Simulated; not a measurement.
# Timings for C5H4O2: PBE, CCSD(T) and more

C5H4O2 has 11 atoms, and is taken here with a charge of +1 and with spin multiplicity 2. A run at the CCSD(T)/def2-TZVPP level (273 basis functions) took 28 s, on one NVIDIA H100 GPU and 2 threads of an AMD EPYC 7R13 (Zen 3).

Neighbour distances: C–O 1.21 to 1.36 Å, C–C 1.36 to 1.45 Å, C–H 1.08 to 1.11 Å. Single points, computed with an electronic-structure code. Settings: unrestricted. Hardware for each run: one NVIDIA H100 GPU and 2 threads of an AMD EPYC 7R13 (Zen 3).

| Method | Basis | Energy (hartree) | Correlation energy (hartree) | Wall time | Notes |
| --- | --- | --- | --- | --- | --- |
| PBE-D4 | def2-TZVPP (273 functions) | −342.76561 | – | 10 s |  |
| r²SCAN-D4 | def2-TZVPP (273 functions) | −342.97101 | – | 14 s |  |
| B3LYP-D4 | def2-TZVPP (273 functions) | −343.16244 | – | 15 s |  |
| PBE0-D4 | def2-TZVPP (273 functions) | −342.76515 | – | 13 s |  |
| ωB97M-V | def2-TZVPP (273 functions) | −343.03477 | – | 25 s |  |
| B2PLYP | def2-TZVPP (273 functions) | −342.88180 | – | 19 s | 7 frozen orbitals |
| MP2 | def2-QZVPP (519 functions) | −342.45372 | −1.23420 | 24 s | 7 frozen orbitals |
| CCSD(T) | def2-TZVPP (273 functions) | −342.45974 | −1.25486 | 28 s | 7 frozen orbitals |

No ratio to PBE-D4/def2-TZVPP is drawn for the higher levels, because of different settings or searches for a lower state. ⟨S²⟩ of the unrestricted determinant reaches 1.04, against 0.75 for a pure spin state.

The CCSD(T)/def2-TZVPP run was launched with `dft run in.yaml --threads 2 --pin off --events-out ev --progress --plain --max-ram 32768MiB --backend cuda --devices 0, --max-vram 18GiB`.

Each time is the wall time of a single run on a host shared with other jobs, which makes it rough. Other jobs may have used the GPU too. The times of the program are those of a development build of December 2026. Unless noted, its times include a search for a lower state from other starts. The results hold for the settings shown, and need not be converged.
